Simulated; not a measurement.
# What r²SCAN and CCSD(T) cost for GeH2O2

GeH2O2 (SMILES [O]=[GeH][OH]) has 5 atoms, and is taken here as neutral and with spin multiplicity 1. A run at the CCSD(T)/def2-TZVPP level (138 basis functions) finished in 48 s, on 2 threads of an AMD EPYC (Zen 3). Every run below took under a minute.

Neighbour distances: Ge–O 1.58 to 1.72 Å, Ge–H 1.50 Å, O–H 0.96 Å. Single points, computed with an electronic-structure code. Each run used 2 threads of an AMD EPYC (Zen 3).

| Method | Basis | Energy (hartree) | Wall time | Notes |
| --- | --- | --- | --- | --- |
| r²SCAN-D4 | def2-SVP (70 functions) | −2228.17804 | 1.9 s | no search from other starts |
| HF | STO-3G (30 functions) | −2200.52801 | 0.31 s |  |

No ratio is drawn from the two times, since the runs differ in settings.

Neighbour distances at the start: Ge–O 1.72 to 1.77 Å, Ge–H 1.53 Å, O–H 1.00 Å. Geometry optimisation, run with an electronic-structure code. Settings: def2-mTZVP (90 functions). PBE0 took 19 s on 1 thread of an Arm Neoverse V1. Result: energy −2228.27796 hartree, dipole 2.69 D.

Another geometry was used too. Neighbour distances: Ge–O 1.63 to 1.76 Å, Ge–H 1.53 Å, O–H 0.96 Å. Single point, run with an electronic-structure code. Settings: def2-TZVPP (138 functions). CCSD(T) (11 frozen orbitals) took 48 s on 2 threads of an AMD EPYC (Zen 3). Result: energy −2227.07134 hartree, correlation energy −0.76151 hartree.

The CCSD(T)/def2-TZVPP run was launched with `dft run input.yaml --threads 2 --pin off --max-ram 4350MiB --events-out events.jsonl --progress --plain --runs-dir runs`.

Each time is the wall time of a single run on a shared host, where other jobs can slow it. The times of the program are those of a development build of December 2026. Unless noted, its times include a search for a lower state from other starts. The results hold for the settings shown, and need not be converged.
